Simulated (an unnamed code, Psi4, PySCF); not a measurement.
# CHCl: results and run times by method

CHCl (SMILES [CH]Cl) has 3 atoms, and is taken here as neutral and with spin multiplicity 3, which need not be its ground state. A run at the BCCD(T)/cc-pVTZ level (78 basis functions) finished in 6.0 s in the unnamed code, on one NVIDIA H100 GPU and 2 threads of an AMD EPYC 7R13 (Zen 3).

Neighbour distances: C–Cl 1.63 Å, C–H 1.07 Å. Single points, run with the unnamed code. Settings: STO-3G (15 functions); unrestricted. Hardware for each run: 1 thread of an Arm Neoverse V1.

| Method | Energy (hartree) | Correlation energy (hartree) | Wall time | Notes |
| --- | --- | --- | --- | --- |
| BLYP | −493.16323 | – | 0.91 s |  |
| PBE | −492.98351 | – | 0.93 s |  |
| r²SCAN | −493.22366 | – | 2.7 s |  |
| HF | −492.43416 | – | 0.08 s |  |
| HSE06 | −493.05862 | – | 1.3 s |  |
| PBE0 | −493.06868 | – | 1.0 s |  |
| ωB97M-V | −493.27898 | – | 11 s |  |
| B2PLYP | −493.01967 | – | 1.1 s | 6 frozen orbitals |
| MP2 | −492.46413 | −0.02998 | 0.08 s | 6 frozen orbitals |
| RPA@PBE | −492.50485 | −0.08196 | 1.1 s | 6 frozen orbitals |
| CCSD(T) | −492.47788 | −0.04372 | 0.14 s | 6 frozen orbitals |
| CCSDT | −492.47813 | −0.04397 | 0.32 s | 6 frozen orbitals |
| CCSDT(Q) | −492.47812 | −0.04397 | 0.48 s | 6 frozen orbitals |
| CCSDTQ | −492.47812 | −0.04396 | 17 s | 6 frozen orbitals |
| full CI | −492.47810 | – | 0.30 s | 6 frozen orbitals |

No ratio to PBE is drawn for the higher levels, because of different settings or searches for a lower state. CCSDTQ lies 0.24 millihartree below CCSD(T).

The geometry is the same as above. Single points, computed with PySCF 2.14.0. Settings: STO-3G (15 functions); unrestricted. Each run used 1 thread of an Arm Neoverse V2.

| Method | Energy (hartree) | Correlation energy (hartree) | Dipole (D) | Notes |
| --- | --- | --- | --- | --- |
| PBE | −492.98351 | – | 0.87 |  |
| r²SCAN | −493.22365 | – | 1.03 |  |
| HF | −492.43416 | – | 1.42 |  |
| B3LYP | −493.23568 | – | 0.94 |  |
| B2PLYP | −493.01967 | – | – | 6 frozen orbitals |
| MP2 | −492.46413 | −0.02998 | – | 6 frozen orbitals |
| CISD | −492.47681 | −0.04266 | – | 6 frozen orbitals |
| CCSD(T) | −492.47788 | −0.04372 | – | 6 frozen orbitals |
| CCSDT | −492.47813 | −0.04397 | – | 6 frozen orbitals |

No ratio to PBE is drawn for the higher levels, because of a very short run. CCSDT lies 0.25 millihartree below CCSD(T).

Another geometry was used too. Neighbour distances: C–Cl 1.68 Å, C–H 1.11 Å. Single points, computed with the unnamed code.

| Method | Basis | Energy (hartree) | Correlation energy (hartree) | Wall time | Hardware | Notes |
| --- | --- | --- | --- | --- | --- | --- |
| PBE | cc-pVDZ (37 functions) | −498.51619 | – | 0.49 s | 1 thread, AMD EPYC 7R13 (Zen 3) | unrestricted |
| BCCD(T) | cc-pVTZ (78 functions) | −498.20660 | −0.34950 | 6.0 s | 1 × NVIDIA H100 + 2 threads, AMD EPYC 7R13 (Zen 3) | 6 frozen orbitals; restricted open-shell |
| CCSDTQ | cc-pVDZ (37 functions) | −498.09602 | −0.25944 | 40 s | 1 × NVIDIA H100 + 2 threads, AMD EPYC 7R13 (Zen 3) | 6 frozen orbitals; unrestricted |

No ratio to PBE/cc-pVDZ is drawn for BCCD(T)/cc-pVTZ or CCSDTQ/cc-pVDZ, since the runs differ in hardware or settings.

Neighbour distances: C–Cl 1.63 Å, C–H 1.07 Å. Single points, computed with Psi4 1.11.

| Method | Basis | Energy (hartree) | Correlation energy (hartree) | Dipole (D) | Hardware | Notes |
| --- | --- | --- | --- | --- | --- | --- |
| PBE | aug-cc-pVDZ (59 functions) | −498.53178 | – | 0.72 | 1 thread, Intel Xeon Platinum 8259CL (Cascade Lake) | unrestricted; also forces |
| B97-3 | cc-pwCVTZ (116 functions) | −498.73437 | – | 0.76 | 1 thread, Intel Xeon 6975P-C (Granite Rapids) | unrestricted |
| MP2 | 6-31+G* (44 functions) | −498.03912 | −0.21956 | – | 1 thread, Intel Xeon 6975P-C (Granite Rapids) | -1 frozen orbital; restricted open-shell; density fitting; density fitting for correlation; Cartesian functions; also forces |
| CCSD(T) | cc-pVDZ (37 functions) | −498.10515 | −0.25601 | – | 1 thread, Intel Xeon 6975P-C (Granite Rapids) | 6 frozen orbitals; unrestricted |

No ratio to PBE/aug-cc-pVDZ is drawn for B97-3/cc-pwCVTZ, MP2/6-31+G* or CCSD(T)/cc-pVDZ, since the runs differ in hardware and settings.

The BCCD(T)/cc-pVTZ run was launched with `dft run in.yaml --threads 2 --pin off --events-out ev --progress --plain --max-ram 24576MiB --backend cuda --devices 0, --max-vram 18GiB`.

Each time is the wall time of a single run on a host shared with other jobs, which makes it rough. Other jobs may have used the GPU too. The times of the unnamed code are those of a development build of December 2026. Unless noted, its times include a search for a lower state from other starts. The results hold for the settings shown, and need not be converged.
